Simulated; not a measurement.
# The cost of calculations on Zn16O15F

The system is a supercell of composition Zn16O15F with a charge of −1 per cell. A run at the HSE06 level (32 atoms, 1×1×1 shifted k mesh) finished in 22 s, on 8 threads of an Intel Xeon 6975P-C (Granite Rapids), building on an earlier run. Every run below took under a minute.

Cell: 32 atoms, edges of 6.560, 6.560 and 10.588 Å, angles of 90°, 90° and 120°, 12.33 Å³ per atom. Single points with forces, run with an electronic-structure code. Settings: a 1×1×1 shifted k mesh; no spin polarisation. Hardware for each run: 8 threads of an Intel Xeon 6975P-C (Granite Rapids).

| Method | Basis | Gap (eV) | Largest force (eV/Å) | Wall time | Notes |
| --- | --- | --- | --- | --- | --- |
| PBE | PAW (an earlier set), 550 eV | 0.93 | 0.004 | 3.8 s |  |
| r²SCAN | PAW (an earlier set), 500 eV | 0.97 | 0.073 | 3.8 s |  |
| HSE06 | PAW (an earlier set), 420 eV | 1.30 | 0.109 | 22 s | started from an earlier run; also populations and analysis of states |

No ratio to PBE is drawn for r²SCAN or HSE06, since the runs differ in settings. At one k point in this cell, the results of HSE06 may be off.

The HSE06 run was launched with `dft run input.yaml --threads 8 --pin off --max-ram 19783MiB --backend cpu --events-out ev --progress --plain --runs-dir out`.

Each time is the wall time of a single run on a shared host, where other jobs can slow it. The program was a development build of December 2026, and later builds may differ in speed. Gaps lie between the cell's highest filled and lowest empty level on the k mesh. The 1×1×1 mesh is coarse, and a denser one would cost more. Results belong to these settings; their convergence is not shown here.
